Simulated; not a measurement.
# SiH3O: results and run times by method

SiH3O has 5 atoms, and is taken here with a charge of −1 and with spin multiplicity 1. A run at the CCSD(T)/def2-TZVPPD level (139 basis functions) took 5.5 s, on 2 threads of an Intel Xeon 6975P-C (Granite Rapids). Every run below took under ten seconds.

Neighbour distances: Si–O 1.73 Å, O–H 0.95 Å, H–H 0.75 Å. No bond of normal length joins SiHO and H2, which come within 2.29 Å. Single points, run with an electronic-structure code. Settings: def2-TZVPPD (139 functions). Each run used 2 threads of an Intel Xeon 6975P-C (Granite Rapids).
- PBE-D4: 1.6 s; energy −366.26519 hartree
- r²SCAN-D4: 2.0 s; energy −366.42092 hartree
- B3LYP-D4: 1.2 s; energy −366.52806 hartree
- PBE0-D4: 0.90 s; energy −366.28566 hartree, HOMO–LUMO gap 1.47 eV
- ωB97M-V: 5.5 s; energy −366.44398 hartree
- CCSD(T) (6 frozen orbitals): 5.5 s; energy −365.92166 hartree, correlation energy −0.43093 hartree

With matching settings and hardware, r²SCAN-D4 took about 1.2 times as long as PBE-D4, ωB97M-V about 3.4 times and CCSD(T) about 3.4 times. No ratio to PBE-D4 is drawn for PBE0-D4, because of a very short run. The highest filled level lies above zero in at least one run, where the extra charge is then held only by the finite basis.

The CCSD(T) run was launched with `dft run in.yaml --threads 2 --pin off --events-out ev --progress --plain --max-ram 4352MiB`.

Each time is the wall time of a single run on a host shared with other jobs, which makes it rough. The program was a development build of December 2026, and later builds may differ in speed. Unless noted, its times include a search for a lower state from other starts. Results belong to these settings; their convergence is not shown here.
